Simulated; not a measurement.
# How long does CCSD(T) take for Si3H6O?

Si3H6O (SMILES O[SiH]1[SiH2][SiH2]1) has 10 atoms, and is taken here as neutral and with spin multiplicity 1. A run at the CCSD(T)/def2-TZVPP level (241 basis functions) finished in 7.7 min, on 2 threads of an Arm Neoverse V1.

Neighbour distances: Si–Si 2.31 to 2.36 Å, Si–O 1.65 Å, Si–H 1.48 to 1.49 Å, O–H 0.96 Å. Single points, run with an electronic-structure code. Each run used 2 threads of an Arm Neoverse V1.

| Method | Basis | Energy (hartree) | Correlation energy (hartree) | HOMO–LUMO gap (eV) | Dipole (D) | Wall time | Notes |
| --- | --- | --- | --- | --- | --- | --- | --- |
| BLYP-D4 | def2-TZVPP (241 functions) | −947.35628 | – | 3.67 | – | 3.5 s |  |
| revPBE-D4 | def2-TZVPP (241 functions) | −947.18936 | – | 3.62 | – | 3.5 s |  |
| B97M-V | def2-TZVPP (241 functions) | −947.13061 | – | 3.95 | – | 15 s |  |
| r²SCAN-D4 | def2-TZVPP (241 functions) | −947.25602 | – | 3.99 | 1.26 | 8.0 s | also forces |
| HSE06-D4 | def2-TZVPP (241 functions) | −946.90703 | – | 4.67 | – | 6.0 s |  |
| PBE0-D4 | def2-TZVPP (241 functions) | −946.93101 | – | 5.43 | – | 5.5 s |  |
| r²SCANh-D4 | def2-TZVPP (241 functions) | −947.24621 | – | 4.65 | – | 8.5 s |  |
| PBE-QIDH | def2-TZVPP (241 functions) | −946.65241 | – | – | – | 9.0 s | 16 frozen orbitals |
| MP2 | def2-QZVPP (447 functions) | −945.89098 | −0.65153 | – | – | 33 s | 16 frozen orbitals |
| RPA@PBE | def2-TZVPP (241 functions) | −946.22231 | −1.07563 | – | – | 8.0 s | 16 frozen orbitals |
| CCSD(T) | def2-TZVPP (241 functions) | −945.89358 | −0.68413 | – | – | 7.7 min | 16 frozen orbitals |

With matching settings and hardware, PBE-QIDH/def2-TZVPP took about 2.6 times as long as BLYP-D4/def2-TZVPP, RPA@PBE/def2-TZVPP about 2.3 times and CCSD(T)/def2-TZVPP about 130 times. No ratio to BLYP-D4/def2-TZVPP is drawn for r²SCAN-D4/def2-TZVPP or MP2/def2-QZVPP, since the runs differ in settings.

The CCSD(T)/def2-TZVPP run was launched with `dft run in.yaml --threads 2 --pin off --events-out ev --progress --plain --max-ram 4352MiB`.

Each time is the wall time of a single run on a host shared with other jobs, which makes it rough. The program was a development build of December 2026, and later builds may differ in speed. Unless noted, its times include a search for a lower state from other starts. The results hold for the settings shown, and need not be converged.
